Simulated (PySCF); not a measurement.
C2H4AgF2O at 2 levels of theory: results, times and hardware

C2H4AgF2O has 10 atoms, and is taken here with a charge of +1 and with spin multiplicity 1. A run at the ωB97X-D3(BJ)/def2-TZVP level (219 basis functions) needed 18 s in PySCF, on 1 thread of an Arm Neoverse V1. Every run below took under a minute.

Neighbour distances include: Ag–O 2.20 Å, C–F 1.33 to 1.36 Å, C–O 1.43 Å, C–C 1.52 Å. Single points, computed with PySCF 2.14.0 (with in-house routines). Settings: density fitting; core potential. Hardware for each run: 1 thread of an Arm Neoverse V1.

Method         Basis                       Energy (hartree)  HOMO–LUMO gap (eV)  Wall time
r²SCAN-D3(BJ)  def2-SV(P) (102 functions)  −499.81240        3.06                13 s
ωB97X-D3(BJ)   def2-TZVP (219 functions)   −500.52499        9.83                18 s

No cost ratio is given, since the runs differ in settings.

Each time is the wall time of a single run on a host shared with other jobs, which makes it rough. The results hold for the settings shown, and need not be converged.
